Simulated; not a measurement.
# What PBE and PBE0 cost for P4H4

P4H4 has 8 atoms, and is taken here with a charge of +1 and with spin multiplicity 2. A run at the PBE0-D4/def2-TZVP level (172 basis functions) needed 8.5 s, on 4 threads of an Arm Neoverse N1, building on an earlier run. Every run below took under a minute.

Neighbour distances: P–P 2.26 to 2.28 Å, P–H 1.43 to 1.44 Å. Single points, computed with an electronic-structure code. Settings: def2-TZVP (172 functions); unrestricted; no search from other starts; started from an earlier run. Hardware for each run: 4 threads of an Arm Neoverse N1.

| Method | Energy (hartree) | Wall time |
| --- | --- | --- |
| PBE-D4 | −1366.94087 | 4.7 s |
| r²SCAN-D4 | −1367.45130 | 12 s |
| PBE0-D4 | −1367.04452 | 8.5 s |

No ratio to PBE-D4 is drawn for r²SCAN-D4 or PBE0-D4, because of a start from an earlier run.

The PBE0-D4 run was launched with `dft run in.yaml --threads 4 --pin off --events-out ev --progress --plain --max-ram 3916MiB`.

Each time is the wall time of a single run on a host shared with other jobs, which makes it rough. The program was a development build of December 2026, and later builds may differ in speed. The results hold for the settings shown, and need not be converged.
